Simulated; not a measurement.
# The cost of calculations on C2H9Si2

C2H9Si2 (SMILES CC[SiH2][SiH2]) has 13 atoms, and is taken here as neutral and with spin multiplicity 2. A run at the r²SCAN-D4/def2-SVP level (109 basis functions) finished in 6.6 s, on 2 threads of an Arm Neoverse N1.

Neighbour distances include: Si–Si 2.28 Å, Si–C 1.92 Å, C–C 1.52 Å, Si–H 1.46 to 1.47 Å. Single points, computed with an electronic-structure code. Settings: unrestricted. Each run used 2 threads of an Arm Neoverse N1.
- r²SCAN-D4 (def2-SVP, 109 functions; no search from other starts): 6.6 s; energy −660.21498 hartree
- HF (STO-3G, 37 functions): 0.32 s; energy −651.23053 hartree

No ratio is drawn from the two times, since the runs differ in settings.

The r²SCAN-D4/def2-SVP run was launched with `dft run input.yaml --threads 2 --pin off --max-ram 4350MiB --events-out events.jsonl --progress --plain --runs-dir runs`.

Each time is the wall time of a single run on a host shared with other jobs, which makes it rough. The times of the program are those of a development build of December 2026. Unless noted, its times include a search for a lower state from other starts. Results belong to these settings; their convergence is not shown here.
